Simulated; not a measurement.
# How long does CCSD(T) take for C2H8NO2Sc?

C2H8NO2Sc (SMILES C[O][Sc]([NH2])[O]C) has 14 atoms, and is taken here as neutral and with spin multiplicity 1. A run at the CCSD(T)/def2-SVP level (141 basis functions) needed 37 s, on 4 threads of an Arm Neoverse V1. Every run below took under a minute.

Neighbour distances include: Sc–O 1.87 Å, Sc–N 1.99 Å, C–O 1.38 Å, N–H 1.01 Å. Single points, computed with an electronic-structure code. Hardware for each run: 4 threads of an Arm Neoverse V1.

| Method | Basis | Energy (hartree) | Correlation energy (hartree) | HOMO–LUMO gap (eV) | Dipole (D) | Wall time | Notes |
| --- | --- | --- | --- | --- | --- | --- | --- |
| BLYP-D4 | def2-TZVPP (331 functions) | −1047.16011 | – | 3.17 | – | 4.5 s |  |
| revPBE-D4 | def2-TZVPP (331 functions) | −1047.03764 | – | 3.36 | – | 4.3 s |  |
| B97M-V | def2-TZVPP (331 functions) | −1046.95182 | – | 3.70 | – | 21 s |  |
| r²SCAN-D4 | def2-TZVPP (331 functions) | −1047.01836 | – | 3.89 | 0.39 | 11 s | also forces |
| HSE06-D4 | def2-TZVPP (331 functions) | −1046.66916 | – | 4.72 | – | 7.0 s |  |
| LC-ωPBE | def2-TZVPP (331 functions) | −1046.86202 | – | 10.32 | – | 6.0 s |  |
| PBE0-D4 | def2-TZVPP (331 functions) | −1046.69266 | – | 5.50 | – | 6.5 s |  |
| B2PLYP | def2-TZVPP (331 functions) | −1046.83059 | – | – | – | 14 s | 10 frozen orbitals |
| MP2 | def2-TZVPP (331 functions) | −1045.95453 | −1.34593 | – | – | 8.5 s | 10 frozen orbitals |
| RPA@PBE | def2-TZVPP (331 functions) | −1046.65027 | −2.14715 | – | – | 15 s | 10 frozen orbitals |
| CCSD(T) | def2-SVP (141 functions) | −1045.30798 | −1.13712 | – | – | 37 s | 10 frozen orbitals |

With matching settings and hardware, B2PLYP/def2-TZVPP took about 3.1 times as long as BLYP-D4/def2-TZVPP, MP2/def2-TZVPP about 1.9 times and RPA@PBE/def2-TZVPP about 3.2 times. No ratio to BLYP-D4/def2-TZVPP is drawn for r²SCAN-D4/def2-TZVPP or CCSD(T)/def2-SVP, since the runs differ in settings.

The CCSD(T)/def2-SVP run was launched with `dft run in.yaml --threads 4 --pin off --events-out ev --progress --plain --max-ram 11315MiB`.

Each time is the wall time of a single run on a host shared with other jobs, which makes it rough. The program was a development build of December 2026, and later builds may differ in speed. Unless noted, its times include a search for a lower state from other starts. Results belong to these settings; their convergence is not shown here.
